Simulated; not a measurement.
# TeO5 at 2 levels of theory: results, times and hardware

The system is a crystal of composition TeO5. A run at the r²SCAN level (6 atoms, 8×8×8 k mesh) took 16 s, on 1 thread of an AMD EPYC 7R43 (Zen 3). Every run below took under five minutes.

Cell: 6 atoms, space group P4/mmm, edges of 4.136, 4.136 and 3.996 Å, angles of 90°, 11.40 Å³ per atom. Single points with forces and stress, run with an electronic-structure code. Settings: an 8×8×8 k mesh; no spin polarisation. Each one ran with 1 thread of an AMD EPYC 7R43 (Zen 3).

| Method | Basis | Gap (eV) | Pressure (GPa) | Largest force (eV/Å) | Wall time | Notes |
| --- | --- | --- | --- | --- | --- | --- |
| PBE | PAW, 420 eV | none | 0.0 | 0.004 | 83 s | also bands on a path, DOS, Bader charges, populations and fields on a grid |
| r²SCAN | PAW, 500 eV | none | −8.0 | 0.696 | 16 s |  |

No ratio is drawn from the two times, since the runs differ in settings.

The r²SCAN run was launched with `dft run input.yaml --threads 1 --pin off --max-ram 2560MiB --backend cpu --events-out ev --progress --plain --runs-dir out`.

Each time is the wall time of a single run on a host shared with other jobs, which makes it rough. The times of the program are those of a development build of December 2026. Results belong to these settings; their convergence is not shown here.
